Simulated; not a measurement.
# How long does PBE0 take for SiBr4?

The system is a crystal of composition SiBr4. A run at the PBE0 level (20 atoms, 2×4×2 k mesh) finished in 7.4 min, on 6 threads of an Intel Xeon Platinum 8259CL (Cascade Lake).

Starting cell: 20 atoms, space group P2_1/c, edges of 10.132, 6.700 and 10.239 Å, angles of 90°, 102.7° and 90°, 33.91 Å³ per atom. Relaxations of the atoms, run with an electronic-structure code. Further output: populations and field gradients. Settings: a 3×4×3 k mesh; no spin polarisation. Each one ran with 4 threads of an Arm Neoverse N1.
- PBE (plane waves to 420 eV with PAW): 2.8 min; gap 3.97 eV
- r²SCAN (plane waves to 500 eV with PAW; also fields on a grid): 6.1 min; gap 4.69 eV

No cost ratio is given, since the runs differ in settings.

Another cell: 20 atoms, space group P2_1/c, edges of 10.421, 6.855 and 10.553 Å, angles of 90°, 102.6° and 90°, 36.79 Å³ per atom. Single point with forces, stress, DOS, Bader charges, populations and fields on a grid, computed with an electronic-structure code. Settings: plane waves to 420 eV with PAW (an earlier set); a 2×4×2 k mesh; no spin polarisation. PBE0 took 7.4 min on 6 threads of an Intel Xeon Platinum 8259CL (Cascade Lake). Result: gap 6.13 eV, pressure 0.1 GPa, largest force 0.145 eV/Å.

The PBE0 run was launched with `dft run input.yaml --threads 6 --pin off --max-ram 14336MiB --backend cpu --events-out ev --progress --plain --runs-dir out`.

Times are wall-clock times, each measured once on a shared host, where other jobs can slow it. The program was a development build of December 2026, and later builds may differ in speed. Gaps are read on the k mesh, which can miss the band edges. The results hold for the settings shown, and need not be converged.
